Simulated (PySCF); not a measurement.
# Timings for C6H2F4: KT3, PBE0 and more

C6H2F4 (SMILES Fc1cc(F)c(F)cc1F) has 12 atoms, and is taken here as neutral and with spin multiplicity 1. An NMR calculation at the PBE0/pcSseg-2 level (388 basis functions) needed 49 s in PySCF, on 2 threads of an AMD EPYC 7B13 (Zen 3).

Neighbour distances: C–F 1.33 Å, C–C 1.38 to 1.39 Å, C–H 1.08 Å. NMR calculations, computed with PySCF 2.14.0 (with in-house routines). Settings: pcSseg-2 (388 functions); density fitting. Each run used 2 threads of an AMD EPYC 7B13 (Zen 3).
- KT3: 52 s; mean C shielding 49.6 ppm, mean H shielding 24.71 ppm, HOMO–LUMO gap 4.39 eV
- B97-2: 47 s; mean C shielding 44.2 ppm, mean H shielding 24.52 ppm, HOMO–LUMO gap 6.02 eV
- PBE0 (also field gradients and fields on a grid): 49 s; mean C shielding 42.4 ppm, mean H shielding 24.34 ppm, HOMO–LUMO gap 6.30 eV
- ωB97X-D: 56 s; mean C shielding 40.9 ppm, mean H shielding 24.42 ppm, HOMO–LUMO gap 9.80 eV

With matching settings and hardware, ωB97X-D took about 1.1 times as long as KT3. No ratio to KT3 is drawn for PBE0, since the runs differ in settings.

Times are wall-clock times, each measured once on a shared host, where other jobs can slow it. The results hold for the settings shown, and need not be converged.
